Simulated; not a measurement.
# How long does r²SCAN take for Si2PNH8?

Si2PNH8 has 12 atoms, and is taken here as neutral and with spin multiplicity 1. A geometry optimisation at the r²SCAN/6-31G* level (88 basis functions) finished in 95 s, on 2 threads of an Intel Xeon Platinum 8175M (Skylake).

Neighbour distances at the start include: Si–P 2.17 Å, Si–Si 2.69 Å, Si–N 1.66 Å, P–H 1.34 to 1.41 Å. Geometry optimisations, computed with an electronic-structure code.

| Method | Basis | Energy (hartree) | Dipole (D) | Wall time | Hardware |
| --- | --- | --- | --- | --- | --- |
| BLYP | cc-pVDZ (108 functions) | −979.86877 | 0.22 | 42 s | 2 threads, Arm Neoverse V1 |
| r²SCAN | 6-31G* (88 functions) | −979.76187 | 0.35 | 95 s | 2 threads, Intel Xeon Platinum 8175M (Skylake) |

No cost ratio is given, since the runs differ in hardware and settings.

The r²SCAN/6-31G* run was launched with `dft run input.yaml --threads 2 --pin off --max-ram 3072MiB --backend cpu --events-out ev --progress --plain --runs-dir out`.

Times are wall-clock times, each measured once on a host shared with other jobs, which makes it rough. The program was a development build of December 2026, and later builds may differ in speed. Unless noted, its times include a search for a lower state from other starts. The results hold for the settings shown, and need not be converged.
